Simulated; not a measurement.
# CH4S2Se at 3 levels of theory: results, times and hardware

CH4S2Se (SMILES CSS[SeH]) has 8 atoms, and is taken here as neutral and with spin multiplicity 1. A run at the CCSD(T)/def2-SVP level (102 basis functions) finished in 8.7 s, on 2 threads of an Intel Xeon at 2.7 GHz. Every run below took under ten seconds.

Neighbour distances include: Se–S 2.23 Å, S–S 2.06 Å, C–S 1.81 Å, Se–H 1.48 Å. Single points, computed with an electronic-structure code. Hardware for each run: 2 threads of an Intel Xeon at 2.7 GHz.

| Method | Basis | Energy (hartree) | Correlation energy (hartree) | Wall time | Notes |
| --- | --- | --- | --- | --- | --- |
| MP2 | def2-TZVPP (219 functions) | −3235.95005 | −0.80195 | 6.6 s | 20 frozen orbitals |
| CCSD(T) | def2-SVP (102 functions) | −3235.22622 | −0.70758 | 8.7 s | 20 frozen orbitals |

No cost ratio is given, since the runs differ in settings.

Another geometry was used too. Neighbour distances include: Se–S 2.20 Å, S–S 2.04 Å, C–S 1.82 Å, Se–H 1.46 Å. Single point, computed with an electronic-structure code. Settings: def2-SVP (102 functions); no search from other starts. r²SCAN-D4 took 1.4 s on 2 threads of an Intel Xeon at 2.7 GHz. Result: energy −3237.80266 hartree.

The CCSD(T)/def2-SVP run was launched with `dft run input.yaml --threads 2 --pin off --max-ram 4350MiB --events-out events.jsonl --progress --plain --runs-dir runs`.

Each time is the wall time of a single run on a shared host, where other jobs can slow it. The times of the program are those of a development build of December 2026. Unless noted, its times include a search for a lower state from other starts. Results belong to these settings; their convergence is not shown here.
